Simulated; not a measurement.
# Timings for Be2PtAs2: PBEsol and r²SCAN

The system is a crystal of composition Be2PtAs2. A relaxation of cell and atoms at the r²SCAN+rVV10 level (10 atoms, 6×6×4 k mesh) took 91 s, on 4 threads of an Arm Neoverse V1. Every run below took under five minutes.

Starting cell: 10 atoms, space group Cmcm, edges of 6.489, 6.489 and 5.272 Å, angles of 90°, 90° and 134.6°, 15.80 Å³ per atom. Relaxation of cell and atoms, run with an electronic-structure code. Settings: plane waves to 500 eV with PAW; a 6×6×4 k mesh; no spin polarisation. r²SCAN+rVV10 took 91 s on 4 threads of an Arm Neoverse V1. Result: relaxed volume 15.98 Å³/atom, no gap.

Starting cell: 10 atoms, space group Cmcm, edges of 6.401, 6.401 and 4.862 Å, angles of 90°, 90° and 131.7°, 14.87 Å³ per atom. Relaxation of cell and atoms, run with an electronic-structure code. Further output: fields on a grid. Settings: plane waves to 420 eV with PAW; a 4×4×4 k mesh; no spin polarisation. PBEsol took 88 s on 4 threads of an Arm Neoverse V1. Result: relaxed volume 15.80 Å³/atom, no gap.

The r²SCAN+rVV10 run was launched with `dft run input.yaml --threads 4 --pin off --max-ram 4608MiB --backend cpu --events-out ev --progress --plain --runs-dir out`.

Each time is the wall time of a single run on a shared host, where other jobs can slow it. The program was a development build of December 2026, and later builds may differ in speed. Results belong to these settings; their convergence is not shown here.
